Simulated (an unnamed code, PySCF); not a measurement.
# Timings for C5H6O: r²SCAN, CCSD(T) and more

C5H6O (SMILES OC1C=CC=C1) has 12 atoms, and is taken here as neutral and with spin multiplicity 1. A run at the CCSD(T)/def2-SVP level (114 basis functions) took 26 s in the unnamed code, on 2 threads of an Intel Xeon at 2.5 GHz (Skylake/Cascade Lake).

Neighbour distances: C–O 1.40 Å, C–C 1.35 to 1.51 Å, O–H 0.96 Å, C–H 1.09 to 1.11 Å. Single points, computed with the unnamed code. Each one ran with 2 threads of an Intel Xeon at 2.5 GHz (Skylake/Cascade Lake).
- MP2 (def2-TZVPP, 270 functions; 6 frozen orbitals): 23 s; energy −268.78037 hartree, correlation energy −1.03467 hartree
- CCSD(T) (def2-SVP, 114 functions; 6 frozen orbitals): 26 s; energy −268.35948 hartree, correlation energy −0.91925 hartree

No ratio is drawn from the two times, since the runs differ in settings.

Another geometry was used too. Neighbour distances: C–O 1.41 Å, C–C 1.34 to 1.51 Å, O–H 0.96 Å, C–H 1.07 to 1.10 Å. NMR calculation, computed with PySCF 2.14.0 (with in-house routines). Settings: pcSseg-1 (132 functions); density fitting; continuum solvent, methanol; mPW1PW91. Result: mean C shielding 53.8 ppm, mean H shielding 26.25 ppm, HOMO–LUMO gap 5.44 eV.

Neighbour distances: C–O 1.41 Å, C–C 1.34 to 1.51 Å, O–H 0.96 Å, C–H 1.07 to 1.10 Å. Single point, computed with the unnamed code. Settings: def2-SVP (114 functions); no search from other starts. r²SCAN-D4 took 4.5 s on 2 threads of an Intel Xeon at 2.5 GHz (Skylake/Cascade Lake). Result: energy −268.95383 hartree, HOMO–LUMO gap 3.71 eV.

The CCSD(T)/def2-SVP run was launched with `dft run input.yaml --threads 2 --pin off --max-ram 5220MiB --events-out events.jsonl --progress --plain --runs-dir runs`.

Times are wall-clock times, each measured once on a shared host, where other jobs can slow it. The times of the unnamed code are those of a development build of December 2026. Unless noted, its times include a search for a lower state from other starts. Results belong to these settings; their convergence is not shown here.
